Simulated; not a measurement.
The cost of calculations on C14H26MnN4

C14H26MnN4 has 45 atoms, and is taken here as neutral and with spin multiplicity 4, which need not be its ground state. A run at the RPA@PBE/def2-SVP level (413 basis functions) finished in 8.5 s, on one NVIDIA H100 GPU and 2 threads of an AMD EPYC 7R13 (Zen 3), building on an earlier run. Every run below took under a minute.

Neighbour distances: Mn–N 1.94 Å, C–N 1.35 to 1.46 Å, C–C 1.41 to 1.51 Å, C–H 1.10 to 1.11 Å. Single points, run with an electronic-structure code. Settings: unrestricted; no search from other starts. Each run used one NVIDIA H100 GPU and 2 threads of an AMD EPYC 7R13 (Zen 3).

Method     Basis                      Energy (hartree)  Correlation energy (hartree)  Wall time  Notes
BLYP-D4    def2-TZVP (759 functions)  −1919.31195       –                             7.0 s      density fitting; started from an earlier run
PBE-D4     def2-TZVP (759 functions)  −1918.32735       –                             6.0 s      density fitting; started from an earlier run
r²SCAN-D4  def2-TZVP (759 functions)  −1919.05191       –                             8.5 s      density fitting; started from an earlier run
HF         STO-3G (134 functions)     −1891.47950       –                             2.6 s
BHLYP-D4   def2-TZVP (759 functions)  −1918.99418       –                             10 s       density fitting; started from an earlier run
PBE0-D4    def2-TZVP (759 functions)  −1918.38633       –                             10 s       density fitting; started from an earlier run
ωB97M-V    def2-TZVP (759 functions)  −1919.05055       –                             20 s       density fitting; started from an earlier run
MP2        def2-SVP (413 functions)   −1915.05935       −2.91348                      8.0 s      23 frozen orbitals; started from an earlier run
RPA@PBE    def2-SVP (413 functions)   −1916.66720       −4.80451                      8.5 s      23 frozen orbitals; started from an earlier run

No ratio to PBE-D4/def2-TZVP is drawn for the higher levels, because of different settings or a start from an earlier run. ⟨S²⟩ of the unrestricted determinant reaches 5.03, against 3.75 for a pure spin state.

The RPA@PBE/def2-SVP run was launched with:
    dft run in.yaml --threads 2 --pin off --events-out ev --progress --plain --max-ram 22528MiB --backend cuda --devices 0, --max-vram 18GiB

Times are wall-clock times, each measured once on a host shared with other jobs, which makes it rough. Other jobs may have used the GPU too. The times of the program are those of a development build of December 2026. The results hold for the settings shown, and need not be converged.
